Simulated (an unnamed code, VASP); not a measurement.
# Timings for Ta11: r²SCAN

The system is a slab of composition Ta11. A run at the r²SCAN level (11 atoms, 7×11×1 k mesh) needed 47 min in VASP, with 1 MPI rank on an AMD EPYC (Zen 5).

Starting cell: 11 atoms, edges of 3.282, 2.842 and 39.208 Å, angles of 90°, 90° and 54.7°. Relaxation of the atoms, computed with the unnamed code. Settings: plane waves to 420 eV with PAW; a 20×20×1 k mesh; no spin polarisation; PBEsol. Result: no gap.

Another structure of this composition: 11 atoms, edges of 4.674, 2.862 and 29.492 Å, angles of 90°. Single point with forces, stress and fields on a grid, computed with VASP 6.6.1. Settings: plane waves to 440 eV with PAW (Ta_pv); a 7×11×1 k mesh; no spin polarisation. r²SCAN took 47 min with 1 MPI rank on an AMD EPYC (Zen 5). Result: no gap, largest force 1.223 eV/Å.

The forces show that the atoms are well away from equilibrium. The time of r²SCAN includes a first step with PBE, which took 12 min.

Each step of the r²SCAN run was launched with `mpirun -np 1 vasp_std > vasp.out`.

Times are wall-clock times, each measured once on a shared host, where other jobs can slow it. The results hold for the settings shown, and need not be converged.
